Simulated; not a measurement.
# Be4Te3: results and run times by method

Be4Te3 has 7 atoms, and is taken here with a charge of +1 and with spin multiplicity 2. A run at the CCSD(T)/def2-SVP level (114 basis functions) needed 99 s, on 4 threads of an Arm Neoverse V2, building on an earlier run.

Neighbour distances: Be–Te 2.25 to 2.41 Å, Be–Be 2.23 to 2.26 Å. Single points, run with an electronic-structure code. Settings: unrestricted; no search from other starts. Hardware for each run: 4 threads of an Arm Neoverse V2.

| Method | Basis | Energy (hartree) | Correlation energy (hartree) | Wall time | Notes |
| --- | --- | --- | --- | --- | --- |
| PBE-D4 | def2-TZVP (226 functions) | −862.88008 | – | 6.5 s | core potential; started from an earlier run; also forces |
| r²SCAN-D4 | def2-TZVP (226 functions) | −863.29174 | – | 15 s | core potential; started from an earlier run |
| HF | STO-3G (101 functions) | −19699.30581 | – | 3.2 s |  |
| B3LYP-D4 | def2-TZVP (226 functions) | −863.29449 | – | 12 s | core potential; started from an earlier run |
| PBE0-D4 | def2-TZVP (226 functions) | −862.95487 | – | 13 s | core potential; started from an earlier run |
| B2PLYP | def2-TZVP (226 functions) | −862.42118 | – | 16 s | 12 frozen orbitals; core potential; started from an earlier run |
| MP2 | def2-TZVP (226 functions) | −861.14485 | −1.63897 | 10 s | 12 frozen orbitals; core potential; started from an earlier run |
| CCSD(T) | def2-SVP (114 functions) | −859.90610 | −0.50262 | 99 s | 12 frozen orbitals; core potential; started from an earlier run |

No ratio to PBE-D4/def2-TZVP is drawn for the higher levels, since the runs differ in settings.

The CCSD(T)/def2-SVP run was launched with `dft run in.yaml --threads 4 --pin off --events-out ev --progress --plain --max-ram 4787MiB`.

Each time is the wall time of a single run on a shared host, where other jobs can slow it. The times of the program are those of a development build of December 2026. The results hold for the settings shown, and need not be converged.
